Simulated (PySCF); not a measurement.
# The cost of calculations on DyCl2

DyCl2 has 3 atoms, and is taken here with a charge of +2 and with spin multiplicity 1. A run at the TPSSh level (66 basis functions) took 10 s in PySCF, on 2 threads of an Intel Xeon Platinum 8488C (Sapphire Rapids), building on an earlier run. Every run below took under a minute.

Neighbour distances: Dy–Cl 2.25 Å. Single points with forces, computed with PySCF 2.14.0. Settings: Dy lcecp-2-SVP with ECP54, Cl def2-SVP (66 functions); density fitting; 8 f electrons in the core, outside the multiplicity; started from an earlier run. Each run used 2 threads of an Intel Xeon Platinum 8488C (Sapphire Rapids).

| Method | Energy (hartree) | HOMO–LUMO gap (eV) | Wall time |
| --- | --- | --- | --- |
| TPSS | −963.51258 | 3.36 | 5.7 s |
| TPSSh | −963.48779 | 4.15 | 10 s |

No cost ratio is given, because of a start from an earlier run.

The TPSSh run was launched with `OMP_NUM_THREADS=2 python run.py`.

Times are wall-clock times, each measured once on a shared host, where other jobs can slow it. The results hold for the settings shown, and need not be converged.
